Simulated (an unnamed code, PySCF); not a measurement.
# Timings for C7H5N: r²SCAN, CCSD(T) and more

C7H5N (SMILES N#CC=C1C=CC=C1) has 13 atoms, and is taken here as neutral and with spin multiplicity 1. A run at the CCSD(T)/def2-SVP level (137 basis functions) took 38 s in the unnamed code, on 4 threads of an Arm Neoverse N1.

Neighbour distances: C–N 1.16 Å, C–C 1.35 to 1.48 Å, C–H 1.09 Å. Single points, run with the unnamed code. Each one ran with 4 threads of an Arm Neoverse N1.

| Method | Basis | Energy (hartree) | Correlation energy (hartree) | Wall time | Notes |
| --- | --- | --- | --- | --- | --- |
| MP2 | def2-TZVPP (318 functions) | −323.76067 | −1.26907 | 13 s | 8 frozen orbitals |
| CCSD(T) | def2-SVP (137 functions) | −323.27410 | −1.14210 | 38 s | 8 frozen orbitals |

No cost ratio is given, since the runs differ in settings.

Another geometry was used too. Neighbour distances: C–N 1.15 Å, C–C 1.34 to 1.46 Å, C–H 1.07 to 1.08 Å. NMR calculation, run with PySCF 2.14.0 (with in-house routines). Settings: pcSseg-1 (161 functions); density fitting; continuum solvent, chloroform; B97-2. Result: mean C shielding 52.1 ppm, mean H shielding 25.25 ppm, HOMO–LUMO gap 3.59 eV.

Neighbour distances: C–N 1.15 Å, C–C 1.34 to 1.46 Å, C–H 1.07 to 1.08 Å. Single point, computed with the unnamed code. Settings: def2-SVP (137 functions); no search from other starts. r²SCAN-D4 took 3.3 s on 4 threads of an Arm Neoverse N1. Result: energy −324.00248 hartree.

The CCSD(T)/def2-SVP run was launched with `dft run input.yaml --threads 4 --pin off --max-ram 7830MiB --events-out events.jsonl --progress --plain --runs-dir runs`.

Times are wall-clock times, each measured once on a host shared with other jobs, which makes it rough. The unnamed code was a development build of December 2026, and later builds may differ in speed. Unless noted, its times include a search for a lower state from other starts. Results belong to these settings; their convergence is not shown here.
